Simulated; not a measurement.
# Timings for Rb2CuPbN6O12: PBE and r²SCAN

The system is a periodic cell of composition Rb2CuPbN6O12. A run at the r²SCAN level (22 atoms, 6×6×6 k mesh) needed 4.4 min, on 4 threads of an Arm Neoverse V2.

Cell: 22 atoms, space group Fmmm, edges of 7.654, 7.581 and 7.577 Å, angles of 60.7°, 59.7° and 59.6°, 14.13 Å³ per atom. Single points with forces, stress, populations, fields on a grid and field gradients, run with an electronic-structure code. Settings: a 6×6×6 k mesh; spin-polarised. Each run used 4 threads of an Arm Neoverse V2.
- PBE+U (plane waves to 420 eV with PAW; U = 6 eV on Cu): 8.2 min; gap 0.13 eV, pressure 2.2 GPa, largest force 0.281 eV/Å, net moment 1.00 μB
- r²SCAN (plane waves to 500 eV with PAW): 4.4 min; gap 0.05 eV, pressure −1.8 GPa, largest force 0.648 eV/Å, net moment 1.00 μB

No cost ratio is given, since the runs differ in settings.

Starting cell: 22 atoms, space group Fmmm, edges of 7.654, 7.581 and 7.577 Å, angles of 60.7°, 59.7° and 59.6°, 14.13 Å³ per atom. Relaxation of cell and atoms, computed with an electronic-structure code. Settings: plane waves to 500 eV with PAW (an earlier set); a 4×4×4 k mesh; no spin polarisation. r²SCAN took 1.8 min on 6 threads of an Intel Xeon Platinum 8488C (Sapphire Rapids). Result: relaxed volume 13.96 Å³/atom, no gap.

The r²SCAN (single point) run was launched with `dft run input.yaml --threads 4 --pin off --max-ram 8192MiB --backend cpu --events-out ev --progress --plain --runs-dir out`.

Times are wall-clock times, each measured once on a host shared with other jobs, which makes it rough. The times of the program are those of a development build of December 2026. With spin, its times can include a search for a lower state. Gaps are read on the k mesh, which can miss the band edges. The results hold for the settings shown, and need not be converged.
